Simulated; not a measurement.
# What PBE and HSE06 cost for B64N63O

The system is a supercell of composition B64N63O with a charge of −1 per cell. A run at the HSE06 level (128 atoms, 1×1×1 shifted k mesh) took 24 s, on one NVIDIA H100 GPU and 4 threads of an AMD EPYC 7R13 (Zen 3), building on an earlier run. Every run below took under a minute.

Cell: 128 atoms, edges of 9.953, 9.953 and 12.991 Å, angles of 90°, 90° and 120°, 8.71 Å³ per atom. Single points with forces, computed with an electronic-structure code. Settings: no spin polarisation. Hardware for each run: one NVIDIA H100 GPU and 4 threads of an AMD EPYC 7R13 (Zen 3).

| Method | Basis | k mesh | Gap (eV) | Largest force (eV/Å) | Wall time | Notes |
| --- | --- | --- | --- | --- | --- | --- |
| PBE | PAW (an earlier set), 420 eV | 2×2×2 shifted | 0.11 | 0.285 | 11 s | started from an earlier run; also populations and analysis of states |
| r²SCAN | PAW (an earlier set), 500 eV | 1×1×1 shifted | 0.69 | 0.126 | 5.1 s |  |
| HSE06 | PAW (an earlier set), 420 eV | 1×1×1 shifted | 0.88 | 0.080 | 24 s | started from an earlier run; also populations and analysis of states |

No ratio to PBE is drawn for r²SCAN or HSE06, since the runs differ in settings. At one k point in this cell, the results of HSE06 may be off.

Times are wall-clock times, each measured once on a host shared with other jobs, which makes it rough. Other jobs may have used the GPU too. The program was a development build of December 2026, and later builds may differ in speed. Gaps lie between the cell's highest filled and lowest empty level on the k mesh. The 1×1×1 mesh is coarse, and a denser one would cost more. Results belong to these settings; their convergence is not shown here.
